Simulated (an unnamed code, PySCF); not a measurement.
# The cost of calculations on C4H10O3

C4H10O3 (SMILES COC(OC)OC) has 17 atoms, and is taken here as neutral and with spin multiplicity 1. A run at the CCSD(T)/def2-TZVPP level (357 basis functions) took 23 s in the unnamed code, on one NVIDIA H100 GPU and 2 threads of an AMD EPYC 7R13 (Zen 3).

Neighbour distances: C–O 1.37 to 1.42 Å, C–H 1.09 to 1.10 Å. Single points, run with the unnamed code. Hardware for each run: one NVIDIA H100 GPU and 2 threads of an AMD EPYC 7R13 (Zen 3).

| Method | Basis | Energy (hartree) | Correlation energy (hartree) | HOMO–LUMO gap (eV) | Dipole (D) | Wall time | Notes |
| --- | --- | --- | --- | --- | --- | --- | --- |
| LDA | def2-TZVPP (357 functions) | −381.15035 | – | 6.74 | – | 4.8 s |  |
| revPBE-D4 | def2-TZVPP (357 functions) | −384.15404 | – | 6.80 | – | 4.3 s |  |
| B97M-V | def2-TZVPP (357 functions) | −384.17527 | – | 7.45 | – | 7.0 s |  |
| r²SCAN-D4 | def2-TZVPP (357 functions) | −384.03668 | – | 7.86 | 1.19 | 6.0 s | also forces |
| HSE06-D4 | def2-TZVPP (357 functions) | −383.79780 | – | 8.45 | – | 7.5 s |  |
| PBE0-D4 | def2-TZVPP (357 functions) | −383.81824 | – | 9.23 | – | 3.8 s |  |
| ωB97X-V | def2-TZVPP (357 functions) | −384.12578 | – | 13.57 | – | 4.9 s |  |
| PBE-QIDH | def2-TZVPP (357 functions) | −383.75710 | – | – | – | 8.5 s | 7 frozen orbitals |
| MP2 | def2-QZVPP (699 functions) | −383.52998 | −1.50167 | – | – | 11 s | 7 frozen orbitals |
| RPA@PBE | def2-TZVPP (357 functions) | −384.17190 | −2.24363 | – | – | 8.0 s | 7 frozen orbitals |
| CCSD(T) | def2-TZVPP (357 functions) | −383.51455 | −1.50410 | – | – | 23 s | 7 frozen orbitals |

No ratio to LDA/def2-TZVPP is drawn for the higher levels, because of different settings or a GPU on a shared host.

Another geometry was used too. Neighbour distances: C–O 1.38 to 1.42 Å, C–H 1.09 to 1.11 Å. Single points, run with PySCF 2.14.0. Settings: 6-31G* (118 functions). Each one ran with 1 thread of an Intel Xeon at 2.7 GHz.

| Method | Energy (hartree) | HOMO–LUMO gap (eV) | Dipole (D) | Notes |
| --- | --- | --- | --- | --- |
| PBE | −383.61187 | 7.76 | 1.06 |  |
| r²SCAN | −383.85623 | 8.65 | 1.13 |  |
| PBE0 | −383.64317 | 10.51 | 1.18 |  |
| B2PLYP | −383.66631 | – | – | 7 frozen orbitals |

The CCSD(T)/def2-TZVPP run was launched with `dft run in.yaml --threads 2 --pin off --events-out ev --progress --plain --max-ram 32768MiB --backend cuda --devices 0, --max-vram 18GiB`.

Times are wall-clock times, each measured once on a shared host, where other jobs can slow it. Other jobs may have used the GPU too. The times of the unnamed code are those of a development build of December 2026. Unless noted, its times include a search for a lower state from other starts. The results hold for the settings shown, and need not be converged.
